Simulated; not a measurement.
# Timings for C2H8Si2: HF and r²SCAN

C2H8Si2 has 12 atoms, and is taken here with a charge of +1 and with spin multiplicity 2. A run at the r²SCAN-D4/def2-SVP level (104 basis functions) needed 3.6 s, on 2 threads of an Arm Neoverse V1. Every run below took under ten seconds.

Neighbour distances: Si–C 1.85 to 2.01 Å, Si–H 1.46 to 1.47 Å, C–H 1.09 Å. Single points, run with an electronic-structure code. Settings: unrestricted. Hardware for each run: 2 threads of an Arm Neoverse V1.

| Method | Basis | Energy (hartree) | Wall time | Notes |
| --- | --- | --- | --- | --- |
| r²SCAN-D4 | def2-SVP (104 functions) | −659.31711 | 3.6 s | no search from other starts |
| HF | STO-3G (36 functions) | −650.46361 | 0.20 s |  |

No ratio is drawn from the two times, since the runs differ in settings.

The r²SCAN-D4/def2-SVP run was launched with `dft run input.yaml --threads 2 --pin off --max-ram 4350MiB --events-out events.jsonl --progress --plain --runs-dir runs`.

Each time is the wall time of a single run on a shared host, where other jobs can slow it. The times of the program are those of a development build of December 2026. Unless noted, its times include a search for a lower state from other starts. The results hold for the settings shown, and need not be converged.
